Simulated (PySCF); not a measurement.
Timings for C3H9BrSi: HSE06 and ωB97X

C3H9BrSi has 14 atoms, and is taken here with a charge of +1 and with spin multiplicity 2. A run at the ωB97X-D3(BJ)/def2-TZVP level (232 basis functions) needed 34 s in PySCF, on 1 thread of an Arm Neoverse V2. Every run below took under a minute.

Neighbour distances: Si–Br 2.25 Å, Si–C 1.87 Å, C–H 1.10 Å. Single points, computed with PySCF 2.14.0 (with in-house routines). Settings: unrestricted; density fitting. Each run used 1 thread of an Arm Neoverse V2.

Method        Basis                      Energy (hartree)  Wall time
HSE06         6-31G (85 functions)       −2982.08707       40 s
ωB97X-D3(BJ)  def2-TZVP (232 functions)  −2983.17932       34 s

No ratio is drawn from the two times, since the runs differ in settings.

Times are wall-clock times, each measured once on a host shared with other jobs, which makes it rough. The results hold for the settings shown, and need not be converged.
